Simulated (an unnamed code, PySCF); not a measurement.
C5H13B: results and run times by method

C5H13B (SMILES BC(C)CCC) has 19 atoms, and is taken here as neutral and with spin multiplicity 1. A run at the r²SCAN-D4/def2-SVP level (149 basis functions) finished in the unnamed code.

Neighbour distances: C–C 1.52 to 1.54 Å, B–C 1.59 Å, C–H 1.09 to 1.10 Å, B–H 1.17 Å. NMR calculations, computed with PySCF 2.14.0 (with in-house routines). Settings: density fitting. Hardware for each run: 1 thread of an Arm Neoverse V2.

Method  Basis                          Mean C shielding (ppm)  Mean H shielding (ppm)  HOMO–LUMO gap (eV)  Wall time  Notes
BLYP    6-311+G(2d,p) (240 functions)  148.3                   30.08                   4.96                41 s       also field gradients and a triplet excitation
PBE0    3-21G (80 functions)           182.8                   30.95                   7.39                4.5 s

No cost ratio is given, since the runs differ in settings.

Another geometry was used too. Neighbour distances: C–C 1.52 to 1.54 Å, B–C 1.58 Å, C–H 1.09 to 1.10 Å, B–H 1.17 Å. Single point, computed with the unnamed code. Settings: def2-SVP (149 functions); no search from other starts. r²SCAN-D4 result: energy −222.86832 hartree.

The r²SCAN-D4/def2-SVP run was launched with:
    dft run input.yaml --threads 4 --pin off --max-ram 7830MiB --events-out events.jsonl --progress --plain --runs-dir runs

Times are wall-clock times, each measured once on a shared host, where other jobs can slow it. The unnamed code was a development build of December 2026. The results hold for the settings shown, and need not be converged.
